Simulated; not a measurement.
# How long does r²SCAN take for C3H2AlO?

C3H2AlO has 7 atoms, and is taken here with a charge of −1 and with spin multiplicity 1. A run at the r²SCAN-D4/def2-SVPD level (123 basis functions) needed 2.1 s, on 2 threads of an Arm Neoverse V2. Every run below took under ten seconds.

Neighbour distances include: Al–O 1.84 Å, Al–C 2.09 to 2.38 Å, C–O 1.44 Å, C–C 1.30 to 1.39 Å. Single points, computed with an electronic-structure code. Each one ran with 2 threads of an Arm Neoverse V2.

| Method | Basis | Energy (hartree) | Wall time | Notes |
| --- | --- | --- | --- | --- |
| r²SCAN-D4 | def2-SVPD (123 functions) | −432.76578 | 2.1 s | no search from other starts |
| HF | STO-3G (31 functions) | −425.86696 | 0.10 s |  |

No ratio is drawn from the two times, since the runs differ in settings.

The r²SCAN-D4/def2-SVPD run was launched with `dft run input.yaml --threads 2 --pin off --max-ram 4350MiB --events-out events.jsonl --progress --plain --runs-dir runs`.

Times are wall-clock times, each measured once on a shared host, where other jobs can slow it. The program was a development build of December 2026, and later builds may differ in speed. Unless noted, its times include a search for a lower state from other starts. Results belong to these settings; their convergence is not shown here.
